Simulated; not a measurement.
# CH4BFGe: results and run times by method

CH4BFGe (SMILES C[BH][Ge][F]) has 8 atoms, and is taken here as neutral and with spin multiplicity 3, which need not be its ground state. A run at the r²SCAN-D4/def2-SVP level (94 basis functions) needed 2.9 s, on 2 threads of an Arm Neoverse V2.

Neighbour distances include: Ge–F 1.84 Å, B–Ge 2.03 Å, B–C 1.58 Å, C–H 1.09 Å. Single points, computed with an electronic-structure code. Settings: unrestricted. Each one ran with 2 threads of an Arm Neoverse V2.

| Method | Basis | Energy (hartree) | Wall time | Notes |
| --- | --- | --- | --- | --- |
| r²SCAN-D4 | def2-SVP (94 functions) | −2241.68997 | 2.9 s | no search from other starts |
| HF | STO-3G (37 functions) | −2213.81486 | 0.26 s |  |

No cost ratio is given, since the runs differ in settings.

The r²SCAN-D4/def2-SVP run was launched with `dft run input.yaml --threads 2 --pin off --max-ram 4350MiB --events-out events.jsonl --progress --plain --runs-dir runs`.

Times are wall-clock times, each measured once on a shared host, where other jobs can slow it. The times of the program are those of a development build of December 2026. Unless noted, its times include a search for a lower state from other starts. Results belong to these settings; their convergence is not shown here.
